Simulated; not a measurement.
How long does r²SCAN take for Na4Hg3Al?

The system is a crystal of composition Na4Hg3Al. A run at the r²SCAN level (8 atoms, 8×8×4 k mesh) needed 52 s, on 1 thread of an Arm Neoverse V2. Every run below took under a minute.

Cell: 8 atoms, space group P4/mmm, edges of 4.722, 4.722 and 9.078 Å, angles of 90°, 25.30 Å³ per atom. Single points with forces and stress, computed with an electronic-structure code. Settings: no spin polarisation. Each run used 1 thread of an Arm Neoverse V2.

Method  Basis        k mesh  Gap (eV)  Pressure (GPa)  Largest force (eV/Å)  Wall time
PBE     PAW, 420 eV  6×6×4   none      0.1             0.007                 12 s
r²SCAN  PAW, 500 eV  8×8×4   none      −1.0            0.006                 52 s

No ratio is drawn from the two times, since the runs differ in settings.

The r²SCAN run was launched with:
    dft run input.yaml --threads 1 --pin off --max-ram 2560MiB --backend cpu --events-out ev --progress --plain --runs-dir out

Times are wall-clock times, each measured once on a shared host, where other jobs can slow it. The program was a development build of December 2026, and later builds may differ in speed. Results belong to these settings; their convergence is not shown here.
